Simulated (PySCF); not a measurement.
# BSi2H5F2: results and run times by method

BSi2H5F2 (SMILES FB(F)[SiH2][SiH3]) has 10 atoms, and is taken here as neutral and with spin multiplicity 1. An NMR calculation at the PBE0/pcSseg-1 level (124 basis functions) took 9.0 s in PySCF, on 1 thread of an Intel Xeon Platinum 8488C (Sapphire Rapids). Every run below took under ten seconds.

Neighbour distances: Si–Si 2.33 Å, B–Si 1.97 Å, B–F 1.32 Å, Si–H 1.46 to 1.47 Å. NMR calculations, computed with PySCF 2.14.0 (with in-house routines). Settings: density fitting.

| Method | Basis | Mean H shielding (ppm) | HOMO–LUMO gap (eV) | Wall time | Hardware | Notes |
| --- | --- | --- | --- | --- | --- | --- |
| OLYP | STO-3G (38 functions) | 31.83 | 6.29 | 1.9 s | 1 thread, Arm Neoverse V2 | continuum solvent, acetonitrile |
| PBE0 | pcSseg-1 (124 functions) | 28.26 | 7.44 | 9.0 s | 1 thread, Intel Xeon Platinum 8488C (Sapphire Rapids) | also field gradients |
| mPW1PW91 | pcSseg-1 (124 functions) | 28.34 | 7.46 | 9.0 s | 1 thread, Intel Xeon Platinum 8488C (Sapphire Rapids) | also field gradients |

No ratio to OLYP/STO-3G is drawn for PBE0/pcSseg-1 or mPW1PW91/pcSseg-1, since the runs differ in hardware and settings.

Each time is the wall time of a single run on a host shared with other jobs, which makes it rough. The results hold for the settings shown, and need not be converged.
